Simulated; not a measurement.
# MoSiH2 at 12 levels of theory: results, times and hardware

MoSiH2 has 4 atoms, and is taken here as neutral and with spin multiplicity 1. A run at the CCSDT(Q)/def2-TZVPP level (126 basis functions) took 64 s, on one NVIDIA H100 GPU and 2 threads of an AMD EPYC 7R13 (Zen 3). Every run below took under five minutes.

Neighbour distances: Mo–Si 2.34 Å, Si–H 1.50 Å. Single points, computed with an electronic-structure code. Settings: def2-TZVPP (126 functions); core potential.

| Method | Energy (hartree) | Correlation energy (hartree) | Wall time | Hardware | Notes |
| --- | --- | --- | --- | --- | --- |
| PBE | −358.61751 | – | 26 s | 1 × NVIDIA H100 + 2 threads, AMD EPYC 7R13 (Zen 3) | unrestricted |
| r²SCAN | −358.75044 | – | 29 s | 1 × NVIDIA H100 + 2 threads, AMD EPYC 7R13 (Zen 3) | unrestricted |
| HF | −357.52818 | – | 92 s | 1 thread, AMD EPYC 7R13 (Zen 3) | unrestricted |
| B3LYP | −358.78913 | – | 30 s | 1 × NVIDIA H100 + 2 threads, AMD EPYC 7R13 (Zen 3) | unrestricted |
| HSE06 | −358.59719 | – | 26 s | 1 × NVIDIA H100 + 2 threads, AMD EPYC 7R13 (Zen 3) | unrestricted |
| ωB97M-V | −358.60496 | – | 77 s | 1 × NVIDIA H100 + 2 threads, AMD EPYC 7R13 (Zen 3) | unrestricted |
| B2PLYP | −358.43014 | – | 39 s | 1 × NVIDIA H100 + 2 threads, AMD EPYC 7R13 (Zen 3) | 9 frozen orbitals; unrestricted |
| RPA@PBE | −357.99204 | −0.53749 | 39 s | 1 × NVIDIA H100 + 2 threads, AMD EPYC 7R13 (Zen 3) | 9 frozen orbitals; unrestricted |
| CCSD(T) | −357.78880 | −0.34759 | 44 s | 1 × NVIDIA H100 + 2 threads, AMD EPYC 7R13 (Zen 3) | 9 frozen orbitals |
| CCSDT(Q) | −357.80225 | −0.36104 | 64 s | 1 × NVIDIA H100 + 2 threads, AMD EPYC 7R13 (Zen 3) | 9 frozen orbitals |

No ratio to PBE is drawn for the higher levels, because of different settings or searches for a lower state. ⟨S²⟩ of the unrestricted determinant reaches 2.80, against 0.00 for a pure spin state. CCSDT(Q) lies 13.45 millihartree below CCSD(T). The T1 diagnostic reaches 0.096, so coupled cluster is less dependable here than usual.

Another geometry was used too. Neighbour distances: Mo–Si 2.26 Å, Si–H 1.52 to 1.58 Å. The geometry need not be a minimum. Single points, computed with an electronic-structure code. Settings: def2-SVP (59 functions); core potential. Each one ran with 1 thread of an Arm Neoverse V2.

| Method | Energy (hartree) | Correlation energy (hartree) | Wall time | Notes |
| --- | --- | --- | --- | --- |
| PBE | −358.49032 | – | 51 s | unrestricted |
| MP2 | −357.54798 | −0.23252 | 6.0 s | 9 frozen orbitals |
| MRCISD+Q(8,8) | −357.59368 | – | 31 s | frozen core |

On like hardware and at like settings, MRCISD+Q(8,8) took about 5.1 times as long as MP2. ⟨S²⟩ of the unrestricted determinant reaches 1.92, against 0.00 for a pure spin state.

The CCSDT(Q)/def2-TZVPP run was launched with `dft run in.yaml --threads 2 --pin off --events-out ev --progress --plain --max-ram 24576MiB --backend cuda --devices 0, --max-vram 18GiB`.

Times are wall-clock times, each measured once on a host shared with other jobs, which makes it rough. Other jobs may have used the GPU too. The times of the program are those of a development build of December 2026. Unless noted, its times include a search for a lower state from other starts. Results belong to these settings; their convergence is not shown here.
